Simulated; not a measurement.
# MgCd5S6 at 3 levels of theory: results, times and hardware

The system is a crystal of composition MgCd5S6. A run at the r²SCAN level (12 atoms, 12×12×2 k mesh) finished in 7.3 min, on 1 thread of an Intel Xeon Platinum 8259CL (Cascade Lake). Every run below took under ten minutes.

Cell: 12 atoms, space group P-3m1, edges of 3.856, 3.856 and 18.907 Å, angles of 90°, 90° and 120°, 20.28 Å³ per atom. Single points, run with an electronic-structure code. Settings: a 12×12×2 k mesh; no spin polarisation. Hardware for each run: 1 thread of an Intel Xeon Platinum 8259CL (Cascade Lake).
- LDA (plane waves to 420 eV with PAW; also forces, stress, bands on a path, DOS, populations and fields on a grid): 4.4 min; gap 0.22 eV, pressure −6.2 GPa, largest force 0.194 eV/Å
- PBE (plane waves to 420 eV with PAW; started from an earlier run; also analysis of states): 65 s; gap 0.49 eV
- r²SCAN (plane waves to 500 eV with PAW; also forces, stress, bands on a path, DOS, populations and fields on a grid): 7.3 min; gap 0.99 eV, pressure −1.7 GPa, largest force 0.059 eV/Å

No ratio to PBE is drawn for r²SCAN, since the runs differ in settings.

The r²SCAN run was launched with `dft run input.yaml --threads 1 --pin off --max-ram 2560MiB --backend cpu --events-out ev --progress --plain --runs-dir out`.

Each time is the wall time of a single run on a shared host, where other jobs can slow it. The times of the program are those of a development build of December 2026. Gaps are read on the k mesh, which can miss the band edges. The results hold for the settings shown, and need not be converged.
